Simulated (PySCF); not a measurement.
# C8H16NP: results and run times by method

C8H16NP (SMILES C=CP(C=C)NC(C)(C)C) has 26 atoms, and is taken here as neutral and with spin multiplicity 1. An NMR calculation at the PBE0/pcSseg-1 level (257 basis functions) took 49 s in PySCF, on 1 thread of an AMD EPYC 9R14 (Zen 4). Every run below took under a minute.

Neighbour distances include: P–N 1.70 Å, C–P 1.82 to 1.83 Å, C–N 1.47 Å, C–C 1.34 to 1.53 Å. NMR calculations, run with PySCF 2.14.0 (with in-house routines). Settings: pcSseg-1 (257 functions); density fitting. Each run used 1 thread of an AMD EPYC 9R14 (Zen 4).

| Method | Mean C shielding (ppm) | Mean H shielding (ppm) | HOMO–LUMO gap (eV) | Wall time | Notes |
| --- | --- | --- | --- | --- | --- |
| PBE0 | 94.7 | 28.19 | 5.92 | 49 s | continuum solvent, dichloromethane |
| mPW1PW91 | 94.0 | 28.36 | 5.93 | 46 s |  |

No cost ratio is given, since the runs differ in settings.

Times are wall-clock times, each measured once on a shared host, where other jobs can slow it. Results belong to these settings; their convergence is not shown here.
